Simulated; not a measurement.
How long does PBE0 take for C24H8O6?

C24H8O6 has 38 atoms, and is taken here with a charge of +1 and with spin multiplicity 2. A run at the PBE0-D4/def2-TZVP level (978 basis functions) finished in 17 s, on one NVIDIA H100 GPU and 2 threads of an AMD EPYC 7R13 (Zen 3). Every run below took under a minute.

Neighbour distances: C–O 1.21 to 1.39 Å, C–C 1.40 to 1.48 Å, C–H 1.10 Å. Single points, run with an electronic-structure code. Settings: def2-TZVP (978 functions); unrestricted; no search from other starts; density fitting. Hardware for each run: one NVIDIA H100 GPU and 2 threads of an AMD EPYC 7R13 (Zen 3).

Method   Energy (hartree)  Wall time  Notes
PBE-D4   −1369.55338       12 s       started from an earlier run
HF       −1363.02933       14 s       started from an earlier run
PBE0-D4  −1369.55910       17 s

No ratio to PBE-D4 is drawn for PBE0-D4, since the runs differ in settings. ⟨S²⟩ of the unrestricted determinant reaches 2.53, against 0.75 for a pure spin state.

The PBE0-D4 run was launched with:
    dft run in.yaml --threads 2 --pin off --events-out ev --progress --plain --max-ram 32768MiB --backend cuda --devices 0, --max-vram 18GiB

Each time is the wall time of a single run on a host shared with other jobs, which makes it rough. Other jobs may have used the GPU too. The program was a development build of December 2026, and later builds may differ in speed. Results belong to these settings; their convergence is not shown here.
